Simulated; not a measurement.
# Timings for In7Al18As8: PBE and HSE06

The system is an interface cell of composition In7Al18As8. A run at the HSE06 level (33 atoms, 6×6×1 k mesh) needed 34 min, on 4 threads of an Intel Xeon Platinum 8259CL (Cascade Lake).

Cell: 33 atoms, edges of 4.284, 4.284 and 40.091 Å, angles of 90°. Single points, run with an electronic-structure code. Settings: plane waves to 420 eV with PAW; no spin polarisation. Each one ran with 4 threads of an Intel Xeon Platinum 8259CL (Cascade Lake).
- PBE (10×10×1 mesh): 63 s; no gap
- HSE06 (6×6×1 mesh): 34 min; no gap

No ratio is drawn from the two times, since the runs differ in settings.

The HSE06 run was launched with `dft run input.yaml --threads 4 --pin off --max-ram 11776MiB --backend cpu --events-out ev --progress --plain --runs-dir out`.

Times are wall-clock times, each measured once on a shared host, where other jobs can slow it. The times of the program are those of a development build of December 2026. Results belong to these settings; their convergence is not shown here.
